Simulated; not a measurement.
# The cost of calculations on InSiH3Cl2

InSiH3Cl2 (SMILES Cl[SiH2][InH][Cl]) has 7 atoms, and is taken here as neutral and with spin multiplicity 1. A run at the CCSD(T)/def2-SVP level (95 basis functions) finished in 4.5 s, on 2 threads of an Arm Neoverse V2. Every run below took under ten seconds.

Neighbour distances include: In–Cl 2.37 Å, In–Si 2.57 Å, Si–Cl 2.08 Å, In–H 1.72 Å. Single points, run with an electronic-structure code. Settings: core potential. Hardware for each run: 2 threads of an Arm Neoverse V2.

| Method | Basis | Energy (hartree) | Correlation energy (hartree) | Wall time | Notes |
| --- | --- | --- | --- | --- | --- |
| MP2 | def2-TZVPP (218 functions) | −1399.80963 | −0.78000 | 4.2 s | 19 frozen orbitals |
| CCSD(T) | def2-SVP (95 functions) | −1399.10802 | −0.50619 | 4.5 s | 19 frozen orbitals |

No cost ratio is given, since the runs differ in settings.

Another geometry was used too. Neighbour distances include: In–Cl 2.32 Å, In–Si 2.60 Å, Si–Cl 2.02 Å, In–H 1.78 Å. Single point, computed with an electronic-structure code. Settings: def2-SVP (95 functions); no search from other starts; core potential. r²SCAN-D4 took 1.6 s on 2 threads of an Arm Neoverse V2. Result: energy −1401.51828 hartree, HOMO–LUMO gap 4.02 eV.

The CCSD(T)/def2-SVP run was launched with `dft run input.yaml --threads 2 --pin off --max-ram 5220MiB --events-out events.jsonl --progress --plain --runs-dir runs`.

Times are wall-clock times, each measured once on a host shared with other jobs, which makes it rough. The program was a development build of December 2026, and later builds may differ in speed. Unless noted, its times include a search for a lower state from other starts. Results belong to these settings; their convergence is not shown here.
